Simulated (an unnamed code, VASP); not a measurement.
Timings for MoCu19: r²SCAN

The system is a slab of composition MoCu19. A relaxation of the atoms at the r²SCAN+rVV10 level (20 atoms, 9×9×1 k mesh) finished in 3.6 min in the unnamed code, on 4 threads of an Intel Xeon 6975P-C (Granite Rapids).

Starting cell: 20 atoms, edges of 5.040, 5.040 and 20.230 Å, angles of 90°, 90° and 120°. Relaxation of the atoms, computed with the unnamed code. Further output: fields on a grid. Settings: plane waves to 500 eV with PAW (an earlier set); a 9×9×1 k mesh; no spin polarisation. r²SCAN+rVV10 took 3.6 min on 4 threads of an Intel Xeon 6975P-C (Granite Rapids). Result: no gap.

Another structure of this composition, at the start: 20 atoms, edges of 4.975, 4.975 and 20.124 Å, angles of 90°, 90° and 120°. Relaxation of the atoms, run with VASP 6.6.1. Settings: plane waves to 520 eV with PAW (Cu, Mo_sv); a 6×6×1 k mesh; no spin polarisation; LDA. Result: no gap.

The r²SCAN+rVV10 run was launched with:
    dft run input.yaml --threads 4 --pin off --max-ram 10240MiB --backend cpu --events-out ev --progress --plain --runs-dir out

Each time is the wall time of a single run on a shared host, where other jobs can slow it. The times of the unnamed code are those of a development build of December 2026. The results hold for the settings shown, and need not be converged.
